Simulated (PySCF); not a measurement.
The cost of calculations on C4H7N2

C4H7N2 (SMILES C[n+]1ccc[nH]1) has 13 atoms, and is taken here with a charge of +1 and with spin multiplicity 1. A run at the ωB97X-D3(BJ)/def2-TZVP level (228 basis functions) took 13 s in PySCF, on 1 thread of an Arm Neoverse V1. Every run below took under a minute.

Neighbour distances include: N–N 1.34 Å, C–N 1.34 to 1.45 Å, C–C 1.39 Å, N–H 1.02 Å. TDDFT calculation with polarisability, run with PySCF 2.14.0 (with in-house routines). Settings: def2-SVPD (176 functions); density fitting. CAM-B3LYP (6 singlets) took 19 s on 1 thread of an Arm Neoverse V1. Result: lowest singlet excitation 6.31 eV, HOMO–LUMO gap 9.48 eV.

The geometry is the same as above. Single point, run with PySCF 2.14.0 (with in-house routines). Settings: def2-TZVP (228 functions); density fitting. ωB97X-D3(BJ) took 13 s on 1 thread of an Arm Neoverse V1. Result: energy −266.08664 hartree, HOMO–LUMO gap 11.57 eV.

Times are wall-clock times, each measured once on a host shared with other jobs, which makes it rough. Results belong to these settings; their convergence is not shown here.
